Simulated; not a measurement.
# How long does HSE06 take for MgB32N32?

The system is a supercell of composition MgB32N32 with a charge of +2 per cell. A run at the HSE06 level (65 atoms, 1×1×1 shifted k mesh) took 5.8 s, on one NVIDIA GB200 GPU and 8 threads of an Arm Neoverse V2. Every run below took under ten seconds.

Cell: 65 atoms, edges of 7.212 Å, angles of 90°, 5.77 Å³ per atom. Single point with forces, populations and analysis of states, computed with an electronic-structure code. Settings: plane waves to 420 eV with PAW; a 1×1×1 shifted k mesh; no spin polarisation; symmetry off. HSE06 took 5.8 s on one NVIDIA GB200 GPU and 8 threads of an Arm Neoverse V2. Result: gap 7.06 eV, largest force 0.184 eV/Å.

Starting cell: 65 atoms, edges of 7.212 Å, angles of 90°, 5.77 Å³ per atom. Its atoms' positions may differ from those above. Relaxation of the atoms, run with an electronic-structure code. Further output: populations. Settings: plane waves to 420 eV with PAW; a 1×1×1 shifted k mesh; no spin polarisation; symmetry off. PBEsol took 4.3 s on one NVIDIA GB200 GPU and 8 threads of an Arm Neoverse V2. Result: gap 5.45 eV.

The HSE06 run was launched with `dft run in.yaml --threads 8 --pin off --max-ram 118750MiB --runs-dir r --events-out ev --progress --plain --backend cuda --devices 0, --max-vram 170GiB`.

Times are wall-clock times, each measured once on a shared host, where other jobs can slow it. Other jobs may have used the GPU too. The program was a development build of December 2026, and later builds may differ in speed. Gaps lie between the cell's highest filled and lowest empty level on the k mesh. The 1×1×1 mesh is coarse, and a denser one would cost more. The results hold for the settings shown, and need not be converged.
